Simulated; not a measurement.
# The cost of calculations on SiN2

SiN2 has 3 atoms, and is taken here with a charge of +1 and with spin multiplicity 2. A run at the CCSD(T)/def2-QZVPP level (184 basis functions) finished in 30 s, on 4 threads of an Arm Neoverse N1.

Neighbour distances: Si–N 1.74 Å, N–N 1.14 Å. Single points, computed with an electronic-structure code.

| Method | Basis | Energy (hartree) | Correlation energy (hartree) | Wall time | Hardware | Notes |
| --- | --- | --- | --- | --- | --- | --- |
| PBE | cc-pVDZ (46 functions) | −398.36369 | – | 1.3 s | 1 thread, Intel Xeon 6975P-C (Granite Rapids) | unrestricted |
| r²SCAN | cc-pVDZ (46 functions) | −398.53645 | – | 3.0 s | 1 thread, Intel Xeon 6975P-C (Granite Rapids) | unrestricted; also forces |
| HF | cc-pVDZ (46 functions) | −397.50711 | – | 0.72 s | 1 thread, Intel Xeon 6975P-C (Granite Rapids) | unrestricted |
| B3LYP | cc-pVDZ (46 functions) | −398.64337 | – | 0.93 s | 1 thread, Intel Xeon 6975P-C (Granite Rapids) | unrestricted |
| r²SCAN0 | cc-pVDZ (46 functions) | −398.50916 | – | 1.6 s | 1 thread, Intel Xeon 6975P-C (Granite Rapids) | unrestricted |
| r²SCANh | cc-pVDZ (46 functions) | −398.52528 | – | 1.9 s | 1 thread, Intel Xeon 6975P-C (Granite Rapids) | unrestricted |
| B2PLYP | cc-pVDZ (46 functions) | −398.41114 | – | 1.2 s | 1 thread, Intel Xeon 6975P-C (Granite Rapids) | 7 frozen orbitals; unrestricted |
| MP2 | cc-pVDZ (46 functions) | −397.86784 | −0.37409 | 0.75 s | 1 thread, Intel Xeon 6975P-C (Granite Rapids) | 7 frozen orbitals; restricted open-shell |
| RPA@PBE | cc-pVDZ (46 functions) | −398.04944 | −0.57303 | 2.2 s | 1 thread, Intel Xeon 6975P-C (Granite Rapids) | 7 frozen orbitals; unrestricted |
| CCSD(T) | def2-TZVPP (104 functions) | −398.01775 | −0.46794 | 3.6 s | 1 × NVIDIA H100 + 2 threads, AMD EPYC 7R13 (Zen 3) | 7 frozen orbitals; unrestricted |
| CCSD(T) | def2-QZVPP (184 functions) | −398.05658 | −0.49410 | 30 s | 4 threads, Arm Neoverse N1 | 7 frozen orbitals; unrestricted |
| CCSDT(Q) | cc-pVDZ (46 functions) | −397.90288 | −0.39578 | 19 s | 1 thread, Intel Xeon 6975P-C (Granite Rapids) | 7 frozen orbitals; unrestricted |

No ratio to PBE/cc-pVDZ is drawn for the higher levels, because of different hardware or settings or searches for a lower state. ⟨S²⟩ of the unrestricted determinant reaches 0.94, against 0.75 for a pure spin state.

The CCSD(T)/def2-QZVPP run was launched with `dft run in.yaml --threads 4 --pin off --events-out ev --progress --plain --max-ram 9574MiB`.

Times are wall-clock times, each measured once on a shared host, where other jobs can slow it. Other jobs may have used the GPU too. The times of the program are those of a development build of December 2026. Unless noted, its times include a search for a lower state from other starts. The results hold for the settings shown, and need not be converged.
